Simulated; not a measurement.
# CH6AlLiSi at 6 levels of theory: results, times and hardware

CH6AlLiSi has 10 atoms, and is taken here as neutral and with spin multiplicity 1. A run at the CCSD(T)/def2-TZVPP level (218 basis functions) took 60 s, on 2 threads of an Arm Neoverse V2. Every run below took under five minutes.

Neighbour distances include: Al–Si 2.47 Å, Si–C 1.98 Å, Al–C 2.01 Å, Li–Si 2.33 Å. Single points, computed with an electronic-structure code. Settings: def2-TZVPP (218 functions). Each one ran with 2 threads of an Arm Neoverse V2.
- PBE-D4: 2.7 s; energy −580.80116 hartree
- r²SCAN-D4: 6.0 s; energy −581.08586 hartree
- B3LYP-D4: 3.9 s; energy −581.23837 hartree
- PBE0-D4: 3.7 s; energy −580.86628 hartree, HOMO–LUMO gap 4.40 eV
- ωB97M-V: 12 s; energy −581.08705 hartree
- CCSD(T) (11 frozen orbitals): 60 s; energy −580.17373 hartree, correlation energy −0.51496 hartree

At the same numerical settings on the same kind of machine, r²SCAN-D4 took about 2.2 times as long as PBE-D4, ωB97M-V about 4.2 times and CCSD(T) about 22 times.

The CCSD(T) run was launched with `dft run in.yaml --threads 2 --pin off --events-out ev --progress --plain --max-ram 4352MiB`.

Each time is the wall time of a single run on a shared host, where other jobs can slow it. The program was a development build of December 2026, and later builds may differ in speed. Unless noted, its times include a search for a lower state from other starts. The results hold for the settings shown, and need not be converged.
